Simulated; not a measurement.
# What r²SCAN and CCSD(T) cost for C5H4N2O2

C5H4N2O2 (SMILES O=C(O)c1ccncn1) has 13 atoms, and is taken here as neutral and with spin multiplicity 1. A run at the CCSD(T)/def2-SVP level (146 basis functions) finished in 46 s, on 4 threads of an Arm Neoverse V1. Every run below took under a minute.

Neighbour distances include: C–O 1.20 to 1.34 Å, C–N 1.33 Å, C–C 1.39 to 1.51 Å, O–H 0.97 Å. Single points, run with an electronic-structure code. Each run used 4 threads of an Arm Neoverse V1.
- MP2 (def2-TZVPP, 335 functions; 9 frozen orbitals): 11 s; energy −452.09915 hartree, correlation energy −1.61915 hartree
- CCSD(T) (def2-SVP, 146 functions; 9 frozen orbitals): 46 s; energy −451.35336 hartree, correlation energy −1.39474 hartree

No cost ratio is given, since the runs differ in settings.

Another geometry was used too. Neighbour distances include: C–O 1.20 to 1.34 Å, C–N 1.32 to 1.33 Å, C–C 1.39 to 1.50 Å, O–H 0.97 Å. Single point, computed with an electronic-structure code. Settings: def2-SVP (146 functions); no search from other starts. r²SCAN-D4 took 2.1 s on 4 threads of an Arm Neoverse V1. Result: energy −452.32088 hartree.

The CCSD(T)/def2-SVP run was launched with `dft run input.yaml --threads 4 --pin off --max-ram 7830MiB --events-out events.jsonl --progress --plain --runs-dir runs`.

Times are wall-clock times, each measured once on a shared host, where other jobs can slow it. The times of the program are those of a development build of December 2026. Unless noted, its times include a search for a lower state from other starts. The results hold for the settings shown, and need not be converged.
